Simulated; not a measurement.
C4H2FN3 at 2 levels of theory: results, times and hardware

C4H2FN3 (SMILES N#Cn1cnc(F)c1) has 10 atoms, and is taken here as neutral and with spin multiplicity 1. A run at the r²SCAN-D4/def2-SVP level (122 basis functions) needed 4.2 s, on 2 threads of an Intel Xeon at 2.5 GHz (Skylake/Cascade Lake). Every run below took under ten seconds.

Neighbour distances: C–F 1.32 Å, C–N 1.14 to 1.38 Å, C–C 1.36 Å, C–H 1.07 Å. Single points, computed with an electronic-structure code. Hardware for each run: 2 threads of an Intel Xeon at 2.5 GHz (Skylake/Cascade Lake).

Method     Basis                     Energy (hartree)  HOMO–LUMO gap (eV)  Wall time  Notes
r²SCAN-D4  def2-SVP (122 functions)  −417.14142        4.68                4.2 s      no search from other starts
HF         STO-3G (42 functions)     −409.96963        –                   0.84 s

No ratio is drawn from the two times, since the runs differ in settings.

The r²SCAN-D4/def2-SVP run was launched with:
    dft run input.yaml --threads 2 --pin off --max-ram 5220MiB --events-out events.jsonl --progress --plain --runs-dir runs

Each time is the wall time of a single run on a host shared with other jobs, which makes it rough. The times of the program are those of a development build of December 2026. Unless noted, its times include a search for a lower state from other starts. Results belong to these settings; their convergence is not shown here.
